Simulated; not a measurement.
# C2H6N4PdS2 at 9 levels of theory: results, times and hardware

C2H6N4PdS2 has 15 atoms, and is taken here as neutral and with spin multiplicity 1. A run at the RPA@PBE/def2-TZVP level (336 basis functions) needed 22 s, on 4 threads of an Arm Neoverse V1, building on an earlier run.

Neighbour distances include: Pd–S 2.37 Å, Pd–N 2.06 Å, C–S 1.67 Å, C–N 1.17 Å. Single points, run with an electronic-structure code. Settings: no search from other starts. Hardware for each run: 4 threads of an Arm Neoverse V1.

| Method | Basis | Energy (hartree) | Correlation energy (hartree) | HOMO–LUMO gap (eV) | Dipole (D) | Wall time | Notes |
| --- | --- | --- | --- | --- | --- | --- | --- |
| PBE-D4 | def2-TZVP (336 functions) | −1222.73405 | – | 1.89 | 0.09 | 7.5 s | core potential; started from an earlier run; also forces |
| r²SCAN-D4 | def2-TZVP (336 functions) | −1223.21766 | – | 2.14 | – | 13 s | core potential; started from an earlier run |
| HF | STO-3G (81 functions) | −5969.06810 | – | 13.09 | – | 1.0 s |  |
| HSE06-D4 | def2-TZVP (336 functions) | −1222.71959 | – | 3.23 | – | 13 s | core potential; started from an earlier run |
| PBE0-D4 | def2-TZVP (336 functions) | −1222.75075 | – | 3.99 | – | 13 s | core potential; started from an earlier run |
| ωB97M-V | def2-TZVP (336 functions) | −1223.15058 | – | 8.12 | – | 31 s | core potential; started from an earlier run |
| B2PLYP | def2-TZVP (336 functions) | −1222.74334 | – | – | – | 21 s | 16 frozen orbitals; core potential; started from an earlier run |
| MP2 | def2-TZVP (336 functions) | −1221.33822 | −2.00137 | – | – | 16 s | 16 frozen orbitals; core potential; started from an earlier run |
| RPA@PBE | def2-TZVP (336 functions) | −1222.20694 | −3.00677 | – | – | 22 s | 16 frozen orbitals; core potential; started from an earlier run |

No ratio to PBE-D4/def2-TZVP is drawn for the higher levels, since the runs differ in settings.

The RPA@PBE/def2-TZVP run was launched with `dft run in.yaml --threads 4 --pin off --events-out ev --progress --plain --max-ram 4787MiB`.

Times are wall-clock times, each measured once on a shared host, where other jobs can slow it. The program was a development build of December 2026, and later builds may differ in speed. The results hold for the settings shown, and need not be converged.
